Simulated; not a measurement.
# CH7NSSi2: results and run times by method

CH7NSSi2 (SMILES N=C([SiH3])S[SiH3]) has 12 atoms, and is taken here as neutral and with spin multiplicity 1. A run at the CCSD(T)/def2-TZVPP level (286 basis functions) took 4.1 min, on 4 threads of an Arm Neoverse V1. Every run below took under five minutes.

Neighbour distances include: Si–S 2.14 Å, C–S 1.79 Å, Si–C 1.89 Å, C–N 1.27 Å. Single points, computed with an electronic-structure code. Each run used 4 threads of an Arm Neoverse V1.

| Method | Basis | Energy (hartree) | Correlation energy (hartree) | HOMO–LUMO gap (eV) | Dipole (D) | Wall time | Notes |
| --- | --- | --- | --- | --- | --- | --- | --- |
| PBE-D4 | def2-TZVPP (286 functions) | −1073.72027 | – | 4.20 | 1.48 | 3.3 s | also forces |
| r²SCAN-D4 | def2-TZVPP (286 functions) | −1074.17096 | – | 4.63 | 1.54 | 7.0 s | also forces |
| PBE0-D4 | def2-TZVPP (286 functions) | −1073.81370 | – | 6.39 | – | 4.7 s |  |
| ωB97M-V | def2-TZVPP (286 functions) | −1074.18988 | – | 10.68 | 1.64 | 17 s | also forces |
| ωB97X-V | def2-TZVPP (286 functions) | −1074.12185 | – | 10.92 | – | 12 s |  |
| B2PLYP | def2-TZVPP (286 functions) | −1073.85212 | – | – | – | 8.0 s | 17 frozen orbitals |
| MP2 | def2-QZVPP (534 functions) | −1072.73283 | −0.85041 | – | – | 38 s | 17 frozen orbitals |
| CCSD(T) | def2-TZVPP (286 functions) | −1072.74137 | −0.89250 | – | – | 4.1 min | 17 frozen orbitals |

With matching settings and hardware, r²SCAN-D4/def2-TZVPP took about 2.2 times as long as PBE-D4/def2-TZVPP, and ωB97M-V/def2-TZVPP about 5.2 times. No ratio to PBE-D4/def2-TZVPP is drawn for the other higher levels, since the runs differ in settings.

The CCSD(T)/def2-TZVPP run was launched with `dft run in.yaml --threads 4 --pin off --events-out ev --progress --plain --max-ram 10444MiB`.

Times are wall-clock times, each measured once on a shared host, where other jobs can slow it. The times of the program are those of a development build of December 2026. Unless noted, its times include a search for a lower state from other starts. Results belong to these settings; their convergence is not shown here.
